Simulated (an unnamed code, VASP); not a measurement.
# How long does PBE0 take for Mo18NiS36?

The system is a supercell of composition Mo18NiS36. A run at the PBE0 level (55 atoms, 1×1×1 k mesh) finished in 14 min in VASP, on one NVIDIA H100 GPU and 4 MPI ranks on an AMD EPYC 7R13 (Zen 3).

Cell: 55 atoms, edges of 9.367, 9.367 and 12.083 Å, angles of 90°, 90° and 120°, 16.69 Å³ per atom. Single points with forces and stress, computed with VASP 6.6.1. Settings: plane waves to 520 eV with PAW (Mo_sv, Ni, S); a 1×1×1 k mesh; no spin polarisation.

| Method | Gap (eV) | Pressure (GPa) | Largest force (eV/Å) | Wall time | Hardware | Notes |
| --- | --- | --- | --- | --- | --- | --- |
| PBE | 1.15 | 8.1 | 0.018 | 9.3 min | 1 MPI rank, AMD EPYC (Zen 5) | also fields on a grid |
| PBE0 | 2.51 | 2.4 | 0.541 | 14 min | 1 × NVIDIA H100 + 4 MPI ranks, AMD EPYC 7R13 (Zen 3) | PRECFOCK = Fast |

No ratio is drawn from the two times, since the runs differ in hardware and settings. From PBE to PBE0 the gap goes from 1.15 to 2.51 eV. The time of PBE0 includes a first step with PBE, which took 5.5 min. A busy host probably lengthened the run of PBE0.

Cell: 55 atoms, edges of 9.367, 9.367 and 12.083 Å, angles of 90°, 90° and 120°, 16.69 Å³ per atom. Its atoms' positions may differ from those above. Single points with forces, run with the unnamed code. Settings: no spin polarisation. Hardware for each run: one NVIDIA H100 GPU and 2 threads of an AMD EPYC 7R13 (Zen 3).

| Method | Basis | k mesh | Gap (eV) | Largest force (eV/Å) |
| --- | --- | --- | --- | --- |
| PBE | PAW (an earlier set), 420 eV | 2×2×2 shifted | 0.79 | 0.196 |
| r²SCAN | PAW (an earlier set), 500 eV | 1×1×1 shifted | 0.85 | 0.249 |

Each step of the PBE0 run was launched with `mpirun -np 4 vasp_gam > vasp.out`.

Times are wall-clock times, each measured once on a host shared with other jobs, which makes it rough. Other jobs may have used the GPU too. Gaps lie between the cell's highest filled and lowest empty level on the k mesh. The 1×1×1 mesh is coarse, and a denser one would cost more. Results belong to these settings; their convergence is not shown here.
